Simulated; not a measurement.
# The cost of calculations on C3H6OZn

C3H6OZn (SMILES CC(=O)[CH2][ZnH]) has 11 atoms, and is taken here as neutral and with spin multiplicity 1. A run at the CCSD(T)/def2-SVP level (117 basis functions) needed 30 s, on 2 threads of an Arm Neoverse V1. Every run below took under a minute.

Neighbour distances include: Zn–C 1.99 Å, C–O 1.25 Å, C–C 1.49 to 1.51 Å, Zn–H 1.55 Å. Single points, run with an electronic-structure code. Hardware for each run: 2 threads of an Arm Neoverse V1.
- PBE0 (def2-TZVPD, 256 functions; also forces): 13 s; energy −1972.13277 hartree, HOMO–LUMO gap 6.63 eV, dipole 3.07 D
- MP2 (def2-TZVPP, 272 functions; 9 frozen orbitals): 10 s; energy −1971.39629 hartree, correlation energy −1.58130 hartree
- CCSD(T) (def2-SVP, 117 functions; 9 frozen orbitals): 30 s; energy −1970.37023 hartree, correlation energy −1.01916 hartree

No ratio to PBE0/def2-TZVPD is drawn for MP2/def2-TZVPP or CCSD(T)/def2-SVP, since the runs differ in settings.

The CCSD(T)/def2-SVP run was launched with `dft run input.yaml --threads 2 --pin off --max-ram 4350MiB --events-out events.jsonl --progress --plain --runs-dir runs`.

Times are wall-clock times, each measured once on a shared host, where other jobs can slow it. The program was a development build of December 2026, and later builds may differ in speed. Unless noted, its times include a search for a lower state from other starts. Results belong to these settings; their convergence is not shown here.
